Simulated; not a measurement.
# What r²SCAN and CCSD(T) cost for C4H3ClO2

C4H3ClO2 (SMILES Oc1ccc(Cl)o1) has 10 atoms, and is taken here as neutral and with spin multiplicity 1. A run at the CCSD(T)/def2-SVP level (117 basis functions) took 24 s, on 2 threads of an Arm Neoverse V2.

Neighbour distances include: C–Cl 1.71 Å, C–O 1.34 to 1.37 Å, C–C 1.37 to 1.44 Å, O–H 0.97 Å. Single points, computed with an electronic-structure code. Each run used 2 threads of an Arm Neoverse V2.

| Method | Basis | Energy (hartree) | Correlation energy (hartree) | Wall time | Notes |
| --- | --- | --- | --- | --- | --- |
| MP2 | def2-TZVPP (270 functions) | −763.81098 | −1.28364 | 14 s | 11 frozen orbitals |
| CCSD(T) | def2-SVP (117 functions) | −763.10250 | −1.08868 | 24 s | 11 frozen orbitals |

No cost ratio is given, since the runs differ in settings.

Another geometry was used too. Neighbour distances include: C–Cl 1.70 Å, C–O 1.34 to 1.36 Å, C–C 1.36 to 1.42 Å, O–H 0.96 Å. Single point, computed with an electronic-structure code. Settings: def2-SVP (117 functions); no search from other starts. r²SCAN-D4 took 2.3 s on 2 threads of an Arm Neoverse V2. Result: energy −764.28156 hartree, HOMO–LUMO gap 4.81 eV.

The CCSD(T)/def2-SVP run was launched with `dft run input.yaml --threads 2 --pin off --max-ram 5220MiB --events-out events.jsonl --progress --plain --runs-dir runs`.

Times are wall-clock times, each measured once on a shared host, where other jobs can slow it. The times of the program are those of a development build of December 2026. Unless noted, its times include a search for a lower state from other starts. The results hold for the settings shown, and need not be converged.
